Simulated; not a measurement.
# Timings for AgB32As32: PBEsol and HSE06

The system is a supercell of composition AgB32As32 with a charge of +1 per cell. A run at the HSE06 level (65 atoms, 1×1×1 shifted k mesh) took 16 s, on one NVIDIA GB200 GPU and 8 threads of an Arm Neoverse V2. Every run below took under a minute.

Cell: 65 atoms, edges of 9.536 Å, angles of 90°, 13.34 Å³ per atom. Single point with forces, populations and analysis of states, computed with an electronic-structure code. Settings: plane waves to 420 eV with PAW; a 1×1×1 shifted k mesh; no spin polarisation; symmetry off. HSE06 took 16 s on one NVIDIA GB200 GPU and 8 threads of an Arm Neoverse V2. Result: largest force 0.191 eV/Å.

At one k point in this cell, the results of HSE06 may be off.

Starting cell: 65 atoms, edges of 9.536 Å, angles of 90°, 13.34 Å³ per atom. Its atoms' positions may differ from those above. Relaxation of the atoms, computed with an electronic-structure code. Further output: populations. Settings: plane waves to 420 eV with PAW; a 1×1×1 shifted k mesh; no spin polarisation; symmetry off. PBEsol took 5.8 s on one NVIDIA GB200 GPU and 8 threads of an Arm Neoverse V2. Result: gap 1.84 eV.

The HSE06 run was launched with `dft run in.yaml --threads 8 --pin off --max-ram 118750MiB --runs-dir r --events-out ev --progress --plain --backend cuda --devices 0, --max-vram 170GiB`.

Times are wall-clock times, each measured once on a host shared with other jobs, which makes it rough. Other jobs may have used the GPU too. The program was a development build of December 2026, and later builds may differ in speed. Gaps lie between the cell's highest filled and lowest empty level on the k mesh. Results belong to these settings; their convergence is not shown here.
